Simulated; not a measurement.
# Timings for CH5LiSSi: PBE0 and CCSD(T)

CH5LiSSi has 9 atoms, and is taken here as neutral and with spin multiplicity 1. A run at the CCSD(T)/def2-TZVP level (149 basis functions) took 18 s, on 2 threads of an Arm Neoverse V1.

Neighbour distances include: Si–S 2.09 Å, Si–C 1.88 Å, Li–S 2.18 Å, Li–Si 2.53 Å. Single points, computed with an electronic-structure code. Hardware for each run: 2 threads of an Arm Neoverse V1.
- PBE0 (def2-TZVPD, 188 functions; also forces): 6.0 s; energy −736.11350 hartree, HOMO–LUMO gap 5.02 eV, dipole 5.24 D
- CCSD(T) (def2-TZVP, 149 functions; 11 frozen orbitals): 18 s; energy −735.39706 hartree, correlation energy −0.57996 hartree

No ratio is drawn from the two times, since the runs differ in settings.

The CCSD(T)/def2-TZVP run was launched with `dft run input.yaml --threads 2 --pin off --max-ram 4350MiB --events-out events.jsonl --progress --plain --runs-dir runs`.

Each time is the wall time of a single run on a host shared with other jobs, which makes it rough. The program was a development build of December 2026, and later builds may differ in speed. Unless noted, its times include a search for a lower state from other starts. Results belong to these settings; their convergence is not shown here.
